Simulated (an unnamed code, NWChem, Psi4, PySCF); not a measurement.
What PBE and CCSD(T) cost for GeS

GeS (SMILES [S+]#[Ge-]) has 2 atoms, and is taken here as neutral and with spin multiplicity 1. A run at the CCSD(T)/aug-cc-pVTZ level (109 basis functions) took 14 s in the unnamed code, on 1 thread of an Arm Neoverse V1.

Neighbour distances: Ge–S 2.01 Å. Single points, computed with the unnamed code. Hardware for each run: 1 thread of an Arm Neoverse V1.

Method         Basis                        Energy (hartree)  Correlation energy (hartree)  Wall time  Notes
PBE            STO-3G (27 functions)        −2446.25322       –                             1.2 s
revPBE         STO-3G (27 functions)        −2446.55770       –                             1.2 s
r²SCAN         STO-3G (27 functions)        −2446.87269       –                             2.9 s
HF             STO-3G (27 functions)        −2444.90746       –                             0.18 s
B3LYP          STO-3G (27 functions)        −2446.79626       –                             1.1 s
PBE0           STO-3G (27 functions)        −2446.47129       –                             1.0 s
ωB97M-V        STO-3G (27 functions)        −2446.92577       –                             13 s
B2PLYP         STO-3G (27 functions)        −2446.34405       –                             1.5 s      14 frozen orbitals
MP2            STO-3G (27 functions)        −2445.00484       −0.09738                      0.22 s     14 frozen orbitals
RPA@PBE        STO-3G (27 functions)        −2445.04573       −0.19413                      2.5 s      14 frozen orbitals
MRCISD+Q(2,5)  cc-pVTZ (77 functions)       −2473.34267       –                             13 s
CCSD(T)        STO-3G (27 functions)        −2445.01430       −0.10684                      0.30 s     14 frozen orbitals
CCSD(T)        aug-cc-pVTZ (109 functions)  −2473.36389       −0.37439                      14 s       14 frozen orbitals
CCSDT          STO-3G (27 functions)        −2445.01558       −0.10811                      0.52 s     14 frozen orbitals
CCSDT(Q)       STO-3G (27 functions)        −2445.01478       −0.10731                      0.85 s     14 frozen orbitals
CCSDTQ         STO-3G (27 functions)        −2445.01493       −0.10747                      20 s       14 frozen orbitals
full CI        STO-3G (27 functions)        −2445.01496       –                             0.78 s     14 frozen orbitals

At the same numerical settings on the same kind of machine, r²SCAN/STO-3G took about 2.4 times as long as PBE/STO-3G, ωB97M-V/STO-3G about 10 times and B2PLYP/STO-3G about 1.2 times. No ratio to PBE/STO-3G is drawn for some of the others, because of different settings, searches for a lower state or a very short run. CCSDTQ/STO-3G lies 0.63 millihartree below CCSD(T)/STO-3G.

The geometry is the same as above. Single points, run with Psi4 1.11. Settings: aug-cc-pVTZ (109 functions).

Method      Energy (hartree)  Correlation energy (hartree)  HOMO–LUMO gap (eV)  Dipole (D)  Hardware                                             Notes
SVWN5       −2470.78212       –                             3.69                1.91        1 thread, Intel Xeon Platinum 8259CL (Cascade Lake)
r²SCAN      −2475.24495       –                             4.08                2.00        1 thread, Intel Xeon Platinum 8259CL (Cascade Lake)
HF          −2472.98950       –                             10.52               2.79        1 thread, Intel Xeon 6975P-C (Granite Rapids)
ωB97M-V     −2475.15336       –                             9.43                2.37        1 thread, Intel Xeon Platinum 8259CL (Cascade Lake)
DSD-PBEP86  −2474.14509       –                             –                   –           1 thread, Intel Xeon Platinum 8375C (Ice Lake)       14 frozen orbitals; density fitting for correlation
MP2         −2473.32651       −0.33701                      –                   –           1 thread, Intel Xeon 6975P-C (Granite Rapids)        14 frozen orbitals
MP3         −2473.33820       −0.34870                      –                   –           1 thread, Intel Xeon Platinum 8375C (Ice Lake)       14 frozen orbitals
CCSD(T)     −2473.36389       −0.37439                      –                   –           1 thread, Intel Xeon Platinum 8175M (Skylake)        14 frozen orbitals

No ratio to SVWN5 is drawn for the higher levels, because of different hardware or settings or possibly different loads on the hosts. MP2 gives 90 % of the correlation energy of CCSD(T).

The geometry is the same as above. Single points, run with PySCF 2.14.0. Settings: STO-6G (27 functions). Hardware for each run: 1 thread of an Arm Neoverse V1.

Method    Energy (hartree)  Correlation energy (hartree)  HOMO–LUMO gap (eV)  Dipole (D)  Notes
PBE       −2461.84641       –                             1.05                0.16
r²SCAN    −2462.47303       –                             1.78                0.01
B3LYP     −2462.37912       –                             4.26                0.22
B2PLYP    −2461.90092       –                             –                   –           14 frozen orbitals
MP2       −2460.51297       −0.09831                      –                   –           14 frozen orbitals
CISD      −2460.50924       −0.09458                      –                   –           14 frozen orbitals
CCSD(T)   −2460.52253       −0.10786                      –                   –           14 frozen orbitals
CCSDT(Q)  −2460.52301       −0.10835                      –                   –           14 frozen orbitals

CCSDT(Q) lies 0.48 millihartree below CCSD(T).

The geometry is the same as above. Single points, computed with NWChem 7.3.0.

Method   Basis                        Energy (hartree)  Correlation energy (hartree)  HOMO–LUMO gap (eV)  Dipole (D)  Hardware                                               Notes
PBE      def2-SVPD (65 functions)     −2474.36736       –                             3.80                2.00        1 thread, AMD EPYC 7R43 (Zen 3)                        also forces
r²SCAN   aug-cc-pVTZ (109 functions)  −2475.24515       –                             –                   –           1 thread, AMD EPYC 9R14 (Zen 4)                        also forces
PBE0     aug-cc-pVTZ (109 functions)  −2474.88188       –                             5.54                2.21        1 thread, AMD EPYC 9R14 (Zen 4)                        also forces
B2PLYP   aug-cc-pVTZ (109 functions)  −2474.78016       –                             –                   –           1 thread, Intel Xeon Platinum 8375C (Ice Lake)         14 frozen orbitals
MP2      aug-cc-pVTZ (109 functions)  −2473.32651       −0.33701                      –                   –           1 thread, Intel Xeon Platinum 8488C (Sapphire Rapids)  14 frozen orbitals; also forces
CCSD(T)  aug-cc-pVTZ (109 functions)  −2473.36389       −0.37439                      –                   –           1 thread, Intel Xeon 6975P-C (Granite Rapids)          14 frozen orbitals

With matching settings and hardware, PBE0/aug-cc-pVTZ took about as long as r²SCAN/aug-cc-pVTZ. No ratio to r²SCAN/aug-cc-pVTZ is drawn for B2PLYP/aug-cc-pVTZ, MP2/aug-cc-pVTZ or CCSD(T)/aug-cc-pVTZ, since the runs differ in hardware and settings. MP2/aug-cc-pVTZ gives 90 % of the correlation energy of CCSD(T)/aug-cc-pVTZ.

The CCSD(T)/aug-cc-pVTZ (unnamed code) run was launched with:
    dft run input.yaml --threads 1 --pin off --max-ram 3480MiB --events-out events.jsonl --progress --plain --runs-dir runs

Each time is the wall time of a single run on a host shared with other jobs, which makes it rough. The unnamed code was a development build of December 2026, and later builds may differ in speed. Unless noted, its times include a search for a lower state from other starts. The results hold for the settings shown, and need not be converged.
